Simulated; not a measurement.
How long does CCSD(T) take for C2H4OSeSi?

C2H4OSeSi (SMILES O[SiH]1C=C1[SeH]) has 9 atoms, and is taken here as neutral and with spin multiplicity 1. A run at the CCSD(T)/def2-TZVPP level (239 basis functions) needed 3.6 min, on 4 threads of an Arm Neoverse V1. Every run below took under five minutes.

Neighbour distances include: C–Se 1.87 Å, Si–O 1.64 Å, Si–C 1.78 to 1.79 Å, C–C 1.35 Å. Single points, computed with an electronic-structure code. Each one ran with 4 threads of an Arm Neoverse V1.

Method     Basis                       Energy (hartree)  Correlation energy (hartree)  HOMO–LUMO gap (eV)  Dipole (D)  Wall time  Notes
BLYP-D4    def2-TZVPP (239 functions)  −2844.95257       –                             4.40                –           2.4 s
revPBE-D4  def2-TZVPP (239 functions)  −2844.66485       –                             4.46                –           2.4 s
B97M-V     def2-TZVPP (239 functions)  −2844.41825       –                             4.96                –           12 s
r²SCAN-D4  def2-TZVPP (239 functions)  −2844.82958       –                             4.86                1.90        6.0 s      also forces
HSE06-D4   def2-TZVPP (239 functions)  −2844.36064       –                             5.65                –           4.2 s
PBE0-D4    def2-TZVPP (239 functions)  −2844.37213       –                             6.42                –           3.8 s
ωB97X-V    def2-TZVPP (239 functions)  −2844.62786       –                             10.74               –           9.5 s
PBE-QIDH   def2-TZVPP (239 functions)  −2843.93923       –                             –                   –           7.0 s      17 frozen orbitals
MP2        def2-QZVPP (450 functions)  −2843.11370       −1.28960                      –                   –           26 s       17 frozen orbitals
RPA@PBE    def2-TZVPP (239 functions)  −2843.17138       −1.47790                      –                   –           6.5 s      17 frozen orbitals
CCSD(T)    def2-TZVPP (239 functions)  −2842.76537       −1.00489                      –                   –           3.6 min    17 frozen orbitals

With matching settings and hardware, PBE-QIDH/def2-TZVPP took about 2.9 times as long as BLYP-D4/def2-TZVPP, RPA@PBE/def2-TZVPP about 2.7 times and CCSD(T)/def2-TZVPP about 90 times. No ratio to BLYP-D4/def2-TZVPP is drawn for r²SCAN-D4/def2-TZVPP or MP2/def2-QZVPP, since the runs differ in settings.

The CCSD(T)/def2-TZVPP run was launched with:
    dft run in.yaml --threads 4 --pin off --events-out ev --progress --plain --max-ram 10444MiB

Times are wall-clock times, each measured once on a shared host, where other jobs can slow it. The times of the program are those of a development build of December 2026. Unless noted, its times include a search for a lower state from other starts. The results hold for the settings shown, and need not be converged.
